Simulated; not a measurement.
What r²SCAN and CCSD(T) cost for C3H3BrClF

C3H3BrClF (SMILES FCC=C(Cl)Br) has 9 atoms, and is taken here as neutral and with spin multiplicity 1. A run at the CCSD(T)/def2-SVP level (121 basis functions) finished in 23 s, on 2 threads of an Intel Xeon at 2.7 GHz. Every run below took under a minute.

Neighbour distances include: C–Br 1.90 Å, C–Cl 1.74 Å, C–F 1.39 Å, C–C 1.35 to 1.50 Å. Single points, computed with an electronic-structure code. Hardware for each run: 2 threads of an Intel Xeon at 2.7 GHz.

Method   Basis                       Energy (hartree)  Correlation energy (hartree)  Wall time  Notes
MP2      def2-TZVPP (256 functions)  −3247.96021       −1.20170                      13 s       18 frozen orbitals
CCSD(T)  def2-SVP (121 functions)    −3247.04487       −1.01759                      23 s       18 frozen orbitals

No cost ratio is given, since the runs differ in settings.

Another geometry was used too. Neighbour distances include: C–Br 1.91 Å, C–Cl 1.71 Å, C–F 1.36 Å, C–C 1.33 to 1.50 Å. Single point, run with an electronic-structure code. Settings: def2-SVP (121 functions); no search from other starts. r²SCAN-D4 took 2.0 s on 2 threads of an Intel Xeon at 2.7 GHz. Result: energy −3249.51209 hartree.

The CCSD(T)/def2-SVP run was launched with:
    dft run input.yaml --threads 2 --pin off --max-ram 4350MiB --events-out events.jsonl --progress --plain --runs-dir runs

Times are wall-clock times, each measured once on a shared host, where other jobs can slow it. The program was a development build of December 2026, and later builds may differ in speed. Unless noted, its times include a search for a lower state from other starts. Results belong to these settings; their convergence is not shown here.
